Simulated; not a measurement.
# What HF and r²SCAN cost for CH5AlNO

CH5AlNO has 9 atoms, and is taken here with a charge of +1 and with spin multiplicity 1. A run at the r²SCAN-D4/def2-SVP level (85 basis functions) needed 1.1 s, on 2 threads of an Arm Neoverse V2.

Neighbour distances include: Al–O 1.85 Å, Al–N 1.77 Å, Al–C 2.37 Å, C–O 1.46 Å. Single points, computed with an electronic-structure code. Each one ran with 2 threads of an Arm Neoverse V2.

| Method | Basis | Energy (hartree) | Wall time | Notes |
| --- | --- | --- | --- | --- |
| r²SCAN-D4 | def2-SVP (85 functions) | −412.96117 | 1.1 s | no search from other starts |
| HF | STO-3G (29 functions) | −406.83302 | 0.10 s |  |

No ratio is drawn from the two times, since the runs differ in settings.

The r²SCAN-D4/def2-SVP run was launched with `dft run input.yaml --threads 2 --pin off --max-ram 4350MiB --events-out events.jsonl --progress --plain --runs-dir runs`.

Each time is the wall time of a single run on a shared host, where other jobs can slow it. The program was a development build of December 2026, and later builds may differ in speed. Unless noted, its times include a search for a lower state from other starts. Results belong to these settings; their convergence is not shown here.
